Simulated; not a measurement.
How long does CCSD(T) take for C3H9Cl2NOZr?

C3H9Cl2NOZr has 17 atoms, and is taken here with a charge of +1 and with spin multiplicity 2. A run at the CCSD(T)/def2-TZVPP level (421 basis functions) finished in 3.1 min, on one NVIDIA H100 GPU and 4 threads of an AMD EPYC 7R13 (Zen 3).

Neighbour distances include: Zr–Cl 2.37 Å, Zr–O 1.90 Å, Zr–N 1.99 Å, Zr–C 2.88 Å. Single points, run with an electronic-structure code. Settings: unrestricted; core potential. Hardware for each run: one NVIDIA H100 GPU and 4 threads of an AMD EPYC 7R13 (Zen 3).

Method     Basis                       Energy (hartree)  Correlation energy (hartree)  Wall time  Notes
PBE-D4     def2-TZVPP (421 functions)  −1216.60578       –                             7.0 s
r²SCAN-D4  def2-TZVPP (421 functions)  −1217.09624       –                             7.0 s
B3LYP-D4   def2-TZVPP (421 functions)  −1217.33840       –                             4.1 s
PBE0-D4    def2-TZVPP (421 functions)  −1216.66651       –                             4.3 s
ωB97M-V    def2-TZVPP (421 functions)  −1217.01289       –                             7.5 s
B2PLYP     def2-TZVPP (421 functions)  −1216.70861       –                             7.0 s      15 frozen orbitals
MP2        def2-QZVPP (776 functions)  −1215.66573       −1.80993                      8.5 s      15 frozen orbitals
CCSD(T)    def2-TZVPP (421 functions)  −1215.61846       −1.80431                      3.1 min    15 frozen orbitals

No ratio to PBE-D4/def2-TZVPP is drawn for the higher levels, because of different settings or searches for a lower state.

The CCSD(T)/def2-TZVPP run was launched with:
    dft run in.yaml --threads 4 --pin off --events-out ev --progress --plain --max-ram 46080MiB --backend cuda --devices 0, --max-vram 37GiB

Times are wall-clock times, each measured once on a host shared with other jobs, which makes it rough. Other jobs may have used the GPU too. The times of the program are those of a development build of December 2026. Unless noted, its times include a search for a lower state from other starts. Results belong to these settings; their convergence is not shown here.
